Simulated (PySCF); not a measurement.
# C4H8Se: results and run times by method

C4H8Se (SMILES C[Se]C1CC1) has 13 atoms, and is taken here as neutral and with spin multiplicity 1. An NMR calculation at the PBE0/pcSseg-1 level (149 basis functions) finished in 33 s in PySCF, on 1 thread of an Arm Neoverse N1. Every run below took under a minute.

Neighbour distances: C–Se 1.94 to 1.96 Å, C–C 1.50 Å, C–H 1.08 to 1.09 Å. NMR calculations with field gradients, run with PySCF 2.14.0 (with in-house routines). Settings: pcSseg-1 (149 functions); density fitting.
- OPBE (also a triplet excitation): 17 s on 1 thread of an Arm Neoverse V2; mean C shielding 172.7 ppm, mean H shielding 30.25 ppm, HOMO–LUMO gap 4.57 eV
- PBE0 (also fields on a grid): 33 s on 1 thread of an Arm Neoverse N1; mean C shielding 173.3 ppm, mean H shielding 30.34 ppm, HOMO–LUMO gap 6.52 eV

No cost ratio is given, since the runs differ in hardware and settings.

Each time is the wall time of a single run on a host shared with other jobs, which makes it rough. The results hold for the settings shown, and need not be converged.
